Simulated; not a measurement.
# CH8GeSSi: results and run times by method

CH8GeSSi (SMILES CS[SiH2][GeH3]) has 12 atoms, and is taken here as neutral and with spin multiplicity 1. A run at the CCSD(T)/def2-TZVPP level (275 basis functions) took 56 s, on 4 threads of an Intel Xeon 6975P-C (Granite Rapids).

Neighbour distances include: Ge–Si 2.38 Å, Si–S 2.13 Å, C–S 1.82 Å, Ge–H 1.54 Å. Single points, computed with an electronic-structure code. Each run used 4 threads of an Intel Xeon 6975P-C (Granite Rapids).

| Method | Basis | Energy (hartree) | Correlation energy (hartree) | HOMO–LUMO gap (eV) | Dipole (D) | Wall time | Notes |
| --- | --- | --- | --- | --- | --- | --- | --- |
| LDA | def2-TZVPP (275 functions) | −2801.54226 | – | 4.54 | – | 0.95 s |  |
| BLYP-D4 | def2-TZVPP (275 functions) | −2807.69449 | – | 4.66 | – | 1.4 s |  |
| B97M-V | def2-TZVPP (275 functions) | −2807.10491 | – | 5.18 | – | 4.8 s |  |
| r²SCAN-D4 | def2-TZVPP (275 functions) | −2807.57587 | – | 5.16 | 1.32 | 2.9 s | also forces |
| HSE06-D4 | def2-TZVPP (275 functions) | −2807.07887 | – | 5.87 | – | 2.5 s |  |
| PBE0-D4 | def2-TZVPP (275 functions) | −2807.09620 | – | 6.64 | – | 2.3 s |  |
| ωB97X-V | def2-TZVPP (275 functions) | −2807.35724 | – | 10.95 | – | 4.7 s |  |
| B2PLYP | def2-TZVPP (275 functions) | −2806.99830 | – | – | – | 3.9 s | 20 frozen orbitals |
| MP2 | def2-QZVPP (526 functions) | −2805.52631 | −1.04809 | – | – | 17 s | 20 frozen orbitals |
| RPA@PBE | def2-TZVPP (275 functions) | −2805.64152 | −1.29705 | – | – | 3.4 s | 20 frozen orbitals |
| CCSD(T) | def2-TZVPP (275 functions) | −2805.25217 | −0.83833 | – | – | 56 s | 20 frozen orbitals |

At the same numerical settings on the same kind of machine, B2PLYP/def2-TZVPP took about 2.7 times as long as BLYP-D4/def2-TZVPP, RPA@PBE/def2-TZVPP about 2.3 times and CCSD(T)/def2-TZVPP about 39 times. No ratio to BLYP-D4/def2-TZVPP is drawn for r²SCAN-D4/def2-TZVPP or MP2/def2-QZVPP, since the runs differ in settings.

Times are wall-clock times, each measured once on a host shared with other jobs, which makes it rough. The program was a development build of December 2026, and later builds may differ in speed. Unless noted, its times include a search for a lower state from other starts. The results hold for the settings shown, and need not be converged.
